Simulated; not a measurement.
# What PBEsol and r²SCAN cost for CoS

The system is a periodic cell of composition CoS. A run at the r²SCAN level (2 atoms, 6×6×6 k mesh) needed 15 s, on 1 thread of an Arm Neoverse V1. Every run below took under a minute.

Starting cell: 2 atoms, edges of 3.241 Å, angles of 60.2°, 12.07 Å³ per atom. Relaxation of cell and atoms, computed with an electronic-structure code. Settings: plane waves to 420 eV with PAW; an 18×18×18 k mesh; no spin polarisation. PBEsol took 36 s on 1 thread of an Intel Xeon Platinum 8488C (Sapphire Rapids). Result: relaxed volume 12.11 Å³/atom, no gap.

Another cell: 2 atoms, edges of 3.369 Å, angles of 60.7°, 13.73 Å³ per atom. Single point with forces, stress and populations, run with an electronic-structure code. Settings: plane waves to 500 eV with PAW; a 6×6×6 k mesh; spin-polarised. r²SCAN took 15 s on 1 thread of an Arm Neoverse V1. Result: no gap, pressure −2.2 GPa, net moment 1.01 μB.

The r²SCAN run was launched with `dft run input.yaml --threads 1 --pin off --max-ram 2560MiB --backend cpu --events-out ev --progress --plain --runs-dir out`.

Times are wall-clock times, each measured once on a shared host, where other jobs can slow it. The times of the program are those of a development build of December 2026. Some runs may not have reached the lowest state. The results hold for the settings shown, and need not be converged.
